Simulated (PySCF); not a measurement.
# C9H13NOS: results and run times by method

C9H13NOS (SMILES CSCCCn1cccc1C=O) has 25 atoms, and is taken here as neutral and with spin multiplicity 1. An NMR calculation at the B3LYP/pcSseg-1 level (276 basis functions) needed 98 s in PySCF, on 1 thread of an Intel Xeon at 2.3 GHz. Every run below took under five minutes.

Neighbour distances include: C–S 1.82 Å, C–O 1.22 Å, C–N 1.34 to 1.44 Å, C–C 1.38 to 1.53 Å. NMR calculations, computed with PySCF 2.14.0 (with in-house routines). Settings: pcSseg-1 (276 functions); density fitting. Each one ran with 1 thread of an Intel Xeon at 2.3 GHz.

| Method | Mean C shielding (ppm) | Mean H shielding (ppm) | HOMO–LUMO gap (eV) | Wall time |
| --- | --- | --- | --- | --- |
| PBE | 89.8 | 27.27 | 2.70 | 2.3 min |
| B3LYP | 87.5 | 27.51 | 4.36 | 98 s |
| PBE0 | 93.5 | 27.38 | 4.79 | 1.7 min |

With matching settings and hardware, PBE0 took about 0.74 times as long as PBE. A ratio under one can come from fewer iterations or a quieter host.

Times are wall-clock times, each measured once on a shared host, where other jobs can slow it. The results hold for the settings shown, and need not be converged.
